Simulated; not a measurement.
What r²SCAN and PBE0 cost for C2H4F2Sn

C2H4F2Sn (SMILES FC[CH2][Sn][F]) has 9 atoms, and is taken here as neutral and with spin multiplicity 3, which need not be its ground state. A run at the PBE0/def2-TZVPD level (246 basis functions) needed 15 s, on 2 threads of an Arm Neoverse V1. Every run below took under a minute.

Neighbour distances include: Sn–F 1.97 Å, Sn–C 2.22 Å, C–F 1.39 Å, C–C 1.51 Å. Single point, computed with an electronic-structure code. Settings: def2-TZVPD (246 functions); unrestricted; core potential. PBE0 took 15 s on 2 threads of an Arm Neoverse V1. Result: energy −492.39823 hartree.

Another geometry was used too. Neighbour distances include: Sn–F 2.05 Å, Sn–C 2.29 Å, C–F 1.39 Å, C–C 1.52 Å. Single point, computed with an electronic-structure code. Settings: def2-SVP (102 functions); unrestricted; no search from other starts; core potential. r²SCAN-D4 took 4.2 s on 2 threads of an Arm Neoverse V1. Result: energy −492.27443 hartree.

The PBE0/def2-TZVPD run was launched with:
    dft run input.yaml --threads 2 --pin off --max-ram 4350MiB --events-out events.jsonl --progress --plain --runs-dir runs

Times are wall-clock times, each measured once on a host shared with other jobs, which makes it rough. The program was a development build of December 2026, and later builds may differ in speed. Unless noted, its times include a search for a lower state from other starts. Results belong to these settings; their convergence is not shown here.
